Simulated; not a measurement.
# C2H5Te at 6 levels of theory: results, times and hardware

C2H5Te (SMILES C[CH+][TeH]) has 8 atoms, and is taken here with a charge of +1 and with spin multiplicity 1. A run at the CCSD(T)/def2-TZVPP level (182 basis functions) took 56 s, on 2 threads of an Intel Xeon Platinum 8259CL (Cascade Lake). Every run below took under a minute.

Neighbour distances: C–Te 1.97 Å, C–C 1.45 Å, Te–H 1.66 Å, C–H 1.09 to 1.10 Å. Single points, run with an electronic-structure code. Settings: def2-TZVPP (182 functions); core potential. Each one ran with 2 threads of an Intel Xeon Platinum 8259CL (Cascade Lake).

| Method | Energy (hartree) | Correlation energy (hartree) | HOMO–LUMO gap (eV) | Wall time | Notes |
| --- | --- | --- | --- | --- | --- |
| PBE-D4 | −346.84755 | – | – | 2.0 s |  |
| r²SCAN-D4 | −347.01412 | – | – | 3.6 s |  |
| B3LYP-D4 | −347.06107 | – | – | 2.6 s |  |
| PBE0-D4 | −346.87142 | – | 4.84 | 2.9 s |  |
| ωB97M-V | −346.87424 | – | – | 7.5 s |  |
| CCSD(T) | −346.20257 | −0.82584 | – | 56 s | 6 frozen orbitals |

On like hardware and at like settings, r²SCAN-D4 took about 1.8 times as long as PBE-D4, ωB97M-V about 3.7 times and CCSD(T) about 28 times.

The CCSD(T) run was launched with `dft run in.yaml --threads 2 --pin off --events-out ev --progress --plain --max-ram 4352MiB`.

Each time is the wall time of a single run on a host shared with other jobs, which makes it rough. The times of the program are those of a development build of December 2026. Unless noted, its times include a search for a lower state from other starts. Results belong to these settings; their convergence is not shown here.
